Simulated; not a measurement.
# Timings for CH6ClFGeSi: PBEsol, CCSD and more

CH6ClFGeSi (SMILES C[Si](F)(Cl)[GeH3]) has 11 atoms, and is taken here as neutral and with spin multiplicity 3, which need not be its ground state. A run at the CCSD/def2-mTZVPP level (163 basis functions) needed 6.0 min, on 4 threads of an Intel Xeon Platinum 8259CL (Cascade Lake).

Neighbour distances include: Ge–Si 2.38 Å, Si–Cl 2.06 Å, Si–F 1.60 Å, Si–C 1.85 Å. Single points, run with an electronic-structure code. Settings: unrestricted. Each run used 4 threads of an Intel Xeon Platinum 8259CL (Cascade Lake).
- PBEsol (cc-pVDZ, 121 functions; also forces): 8.5 s; energy −2964.11468 hartree, dipole 2.13 D
- r²SCAN+rVV10 (def2-mTZVPP, 163 functions): 72 s; energy −2967.97623 hartree
- CCSD (def2-mTZVPP, 163 functions; 21 frozen orbitals): 6.0 min; energy −2965.44736 hartree, correlation energy −0.88754 hartree

No ratio to PBEsol/cc-pVDZ is drawn for r²SCAN+rVV10/def2-mTZVPP or CCSD/def2-mTZVPP, since the runs differ in settings.

The CCSD/def2-mTZVPP run was launched with `dft run in.yaml --threads 4 --pin off --events-out ev --progress --plain --max-ram 11315MiB`.

Times are wall-clock times, each measured once on a host shared with other jobs, which makes it rough. The program was a development build of December 2026, and later builds may differ in speed. Unless noted, its times include a search for a lower state from other starts. Results belong to these settings; their convergence is not shown here.
